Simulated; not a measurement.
# What HF and r²SCAN cost for AlSi2NH4

AlSi2NH4 has 8 atoms, and is taken here as neutral and with spin multiplicity 1. A run at the r²SCAN-D4/def2-SVP level (88 basis functions) finished in 1.6 s, on 1 thread of an Intel Xeon 6975P-C (Granite Rapids). Every run below took under ten seconds.

Neighbour distances include: Al–Si 2.55 to 2.74 Å, Si–N 1.62 to 1.72 Å, Al–N 2.18 Å, Si–H 1.50 Å. Single points, computed with an electronic-structure code. Each one ran with 1 thread of an Intel Xeon 6975P-C (Granite Rapids).

| Method | Basis | Energy (hartree) | HOMO–LUMO gap (eV) | Wall time | Notes |
| --- | --- | --- | --- | --- | --- |
| r²SCAN-D4 | def2-SVP (88 functions) | −878.08248 | 2.11 | 1.6 s | no search from other starts |
| HF | STO-3G (36 functions) | −866.17890 | – | 0.16 s |  |

No ratio is drawn from the two times, since the runs differ in settings.

The r²SCAN-D4/def2-SVP run was launched with `dft run input.yaml --threads 1 --pin off --max-ram 2610MiB --events-out events.jsonl --progress --plain --runs-dir runs`.

Each time is the wall time of a single run on a shared host, where other jobs can slow it. The times of the program are those of a development build of December 2026. Unless noted, its times include a search for a lower state from other starts. The results hold for the settings shown, and need not be converged.
